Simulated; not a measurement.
# The cost of calculations on W17BiS36

The system is a supercell of composition W17BiS36 with a charge of −1 per cell. A run at the HSE06 level (54 atoms, 1×1×1 shifted k mesh) took 88 s, on 8 threads of an Intel Xeon 6975P-C (Granite Rapids), building on an earlier run.

Cell: 54 atoms, edges of 9.381, 9.381 and 12.165 Å, angles of 90°, 90° and 120°, 17.17 Å³ per atom. Single points with forces, run with an electronic-structure code. Settings: a 1×1×1 shifted k mesh; no spin polarisation. Each one ran with 8 threads of an Intel Xeon 6975P-C (Granite Rapids).

| Method | Basis | Gap (eV) | Largest force (eV/Å) | Wall time | Notes |
| --- | --- | --- | --- | --- | --- |
| PBE | PAW (an earlier set), 550 eV | 0.31 | 0.010 | 8.9 s |  |
| r²SCAN | PAW (an earlier set), 500 eV | 0.34 | 0.345 | 9.4 s |  |
| HSE06 | PAW (an earlier set), 420 eV | – | 0.586 | 88 s | started from an earlier run; also populations and analysis of states |

No ratio to PBE is drawn for r²SCAN or HSE06, since the runs differ in settings. At one k point in this cell, the results of HSE06 may be off.

The HSE06 run was launched with `dft run input.yaml --threads 8 --pin off --max-ram 18841MiB --backend cpu --events-out ev --progress --plain --runs-dir out`.

Each time is the wall time of a single run on a shared host, where other jobs can slow it. The times of the program are those of a development build of December 2026. Gaps lie between the cell's highest filled and lowest empty level on the k mesh. The 1×1×1 mesh is coarse, and a denser one would cost more. Results belong to these settings; their convergence is not shown here.
